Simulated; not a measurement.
# The cost of calculations on C6H16FeN6

C6H16FeN6 has 29 atoms, and is taken here as neutral and with spin multiplicity 3, which need not be its ground state. A run at the RPA@PBE/def2-TZVP level (513 basis functions) needed 9.0 s, on one NVIDIA H100 GPU and 2 threads of an AMD EPYC 7R13 (Zen 3), building on an earlier run.

Neighbour distances include: Fe–N 2.18 Å, Fe–C 1.92 Å, C–N 1.18 to 1.47 Å, C–C 1.52 Å. Single points, run with an electronic-structure code. Settings: unrestricted; no search from other starts. Hardware for each run: one NVIDIA H100 GPU and 2 threads of an AMD EPYC 7R13 (Zen 3).

| Method | Basis | Energy (hartree) | Correlation energy (hartree) | Wall time | Notes |
| --- | --- | --- | --- | --- | --- |
| LDA | def2-TZVP (513 functions) | −1823.48040 | – | 4.6 s | density fitting; started from an earlier run |
| PBE-D4 | def2-TZVP (513 functions) | −1829.88053 | – | 3.7 s | density fitting; started from an earlier run |
| r²SCAN-D4 | def2-TZVP (513 functions) | −1830.45448 | – | 6.5 s | density fitting; started from an earlier run |
| HF | STO-3G (94 functions) | −1804.98259 | – | 3.1 s |  |
| LC-ωPBE | def2-TZVP (513 functions) | −1830.22175 | – | 6.5 s | density fitting; started from an earlier run |
| PBE0-D4 | def2-TZVP (513 functions) | −1829.90644 | – | 5.5 s | density fitting; started from an earlier run |
| r²SCANh-D4 | def2-TZVP (513 functions) | −1830.40119 | – | 9.0 s | density fitting; started from an earlier run |
| MP2 | def2-TZVP (513 functions) | −1828.57912 | −2.71491 | 12 s | 17 frozen orbitals; started from an earlier run |
| RPA@PBE | def2-TZVP (513 functions) | −1829.92801 | −4.32242 | 9.0 s | 17 frozen orbitals; started from an earlier run |

No ratio to PBE-D4/def2-TZVP is drawn for the higher levels, because of different settings or a start from an earlier run. ⟨S²⟩ of the unrestricted determinant reaches 4.16, against 2.00 for a pure spin state.

The RPA@PBE/def2-TZVP run was launched with `dft run in.yaml --threads 2 --pin off --events-out ev --progress --plain --max-ram 22528MiB --backend cuda --devices 0, --max-vram 18GiB`.

Times are wall-clock times, each measured once on a host shared with other jobs, which makes it rough. Other jobs may have used the GPU too. The times of the program are those of a development build of December 2026. The results hold for the settings shown, and need not be converged.
